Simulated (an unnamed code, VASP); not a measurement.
# The cost of calculations on YbAl3

The system is a crystal of composition YbAl3. A run at the HSE06 level (4 atoms, 3×3×3 k mesh) needed 3.0 min in the unnamed code, on 2 threads of an Intel Xeon Platinum 8175M (Skylake).

Cell: 4 atoms, space group Pm-3m, edges of 4.292 Å, angles of 90°, 19.77 Å³ per atom. Single points with forces and stress, run with the unnamed code.

| Method | Basis | k mesh | Gap (eV) | Pressure (GPa) | Net moment (μB) | Wall time | Hardware | Notes |
| --- | --- | --- | --- | --- | --- | --- | --- | --- |
| PBE | PAW, 420 eV | 10×10×10 | none | −2.9 | – | 4.2 s | 2 threads, Arm Neoverse V1 | no spin polarisation |
| PBEsol | PAW, 420 eV | 10×10×10 | none | −5.1 | – | 3.1 s | 2 threads, Arm Neoverse V1 | no spin polarisation |
| r²SCAN | PAW, 500 eV | 4×4×4 | none | −4.4 | – | 1.3 s | 8 threads, Intel Xeon Platinum 8259CL (Cascade Lake) | no spin polarisation |
| HSE06 | PAW, 420 eV | 3×3×3 | none | −1.6 | 0.25 | 3.0 min | 2 threads, Intel Xeon Platinum 8175M (Skylake) | spin-polarised; also bands on a path and fields on a grid |
| PBE0 | PAW, 420 eV | 3×3×3 | none | −1.9 | 0.26 | 30 s | 2 threads, Intel Xeon Platinum 8175M (Skylake) | spin-polarised |

No ratio to PBE is drawn for r²SCAN, HSE06 or PBE0, since the runs differ in hardware and settings.

The starting cell is the same as above. Relaxations of cell and atoms, computed with VASP 6.6.1. Settings: a 10×10×10 k mesh; no spin polarisation.

| Method | Basis | Relaxed volume (Å³/atom) | Gap (eV) |
| --- | --- | --- | --- |
| PBEsol | PAW (Al, Yb), 600 eV | 18.27 | none |
| r²SCAN | PAW (Al, Yb), 800 eV | 18.46 | none |

The HSE06 run was launched with `dft run input.yaml --threads 2 --pin off --max-ram 5632MiB --backend cpu --events-out ev --progress --plain --runs-dir out`.

Times are wall-clock times, each measured once on a host shared with other jobs, which makes it rough. The times of the unnamed code are those of a development build of December 2026. With spin, its times can include a search for a lower state. The 3×3×3 mesh is coarse, and a denser one would cost more. Some runs may not have reached the lowest state. The results hold for the settings shown, and need not be converged.
